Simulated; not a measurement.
# Timings for C4H7N3S: HF and r²SCAN

C4H7N3S (SMILES CSc1cnnn1C) has 15 atoms, and is taken here as neutral and with spin multiplicity 1. A run at the r²SCAN-D4/def2-SVP level (151 basis functions) took 1.9 s, on 4 threads of an Intel Xeon Platinum 8259CL (Cascade Lake).

Neighbour distances include: C–S 1.74 to 1.81 Å, N–N 1.28 to 1.33 Å, C–N 1.34 to 1.43 Å, C–C 1.38 Å. Single points, computed with an electronic-structure code. Each run used 4 threads of an Intel Xeon Platinum 8259CL (Cascade Lake).

| Method | Basis | Energy (hartree) | Wall time | Notes |
| --- | --- | --- | --- | --- |
| r²SCAN-D4 | def2-SVP (151 functions) | −718.47505 | 1.9 s | no search from other starts |
| HF | STO-3G (51 functions) | −708.06272 | 0.32 s |  |

No ratio is drawn from the two times, since the runs differ in settings.

The r²SCAN-D4/def2-SVP run was launched with `dft run input.yaml --threads 4 --pin off --max-ram 7830MiB --events-out events.jsonl --progress --plain --runs-dir runs`.

Each time is the wall time of a single run on a host shared with other jobs, which makes it rough. The times of the program are those of a development build of December 2026. Unless noted, its times include a search for a lower state from other starts. Results belong to these settings; their convergence is not shown here.
